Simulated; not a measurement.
# GaAl3N4: results and run times by method

The system is a crystal of composition GaAl3N4. A run at the HSE06 level (8 atoms, 6×6×6 k mesh) finished in 4.5 min, on 4 threads of an Arm Neoverse N1. Every run below took under five minutes.

Cell: 8 atoms, space group R-3m, edges of 9.585 Å, angles of 17.3°, 8.52 Å³ per atom. Single points with forces, stress and bands on a path, run with an electronic-structure code. Settings: no spin polarisation. Hardware for each run: 4 threads of an Arm Neoverse N1.

| Method | Basis | k mesh | Gap (eV) | Pressure (GPa) | Largest force (eV/Å) | Wall time | Notes |
| --- | --- | --- | --- | --- | --- | --- | --- |
| PBE | PAW, 420 eV | 10×10×10 | 3.18 | 6.9 | 0.137 | 7.4 s |  |
| r²SCAN | PAW, 500 eV | 10×10×10 | 3.86 | 0.0 | 0.000 | 19 s | also fields on a grid |
| HSE06 | PAW, 420 eV | 6×6×6 | 4.58 | −1.5 | 0.034 | 4.5 min |  |
| PBE0 | PAW, 420 eV | 6×6×6 | 5.31 | −1.6 | 0.039 | 4.5 min |  |

No ratio to PBE is drawn for r²SCAN, HSE06 or PBE0, since the runs differ in settings.

Starting cell: 8 atoms, space group R-3m, edges of 9.599 Å, angles of 17.3°, 8.56 Å³ per atom. Relaxation of cell and atoms, run with an electronic-structure code. Settings: plane waves to 500 eV with PAW; a 10×10×10 k mesh; no spin polarisation. r²SCAN+rVV10 took 36 s on 4 threads of an Arm Neoverse V2. Result: relaxed volume 8.49 Å³/atom, gap 3.88 eV.

The HSE06 run was launched with `dft run input.yaml --threads 4 --pin off --max-ram 5529MiB --backend cpu --events-out ev --progress --plain --runs-dir out`.

Each time is the wall time of a single run on a shared host, where other jobs can slow it. The program was a development build of December 2026, and later builds may differ in speed. Gaps are read on the k mesh, which can miss the band edges. The results hold for the settings shown, and need not be converged.
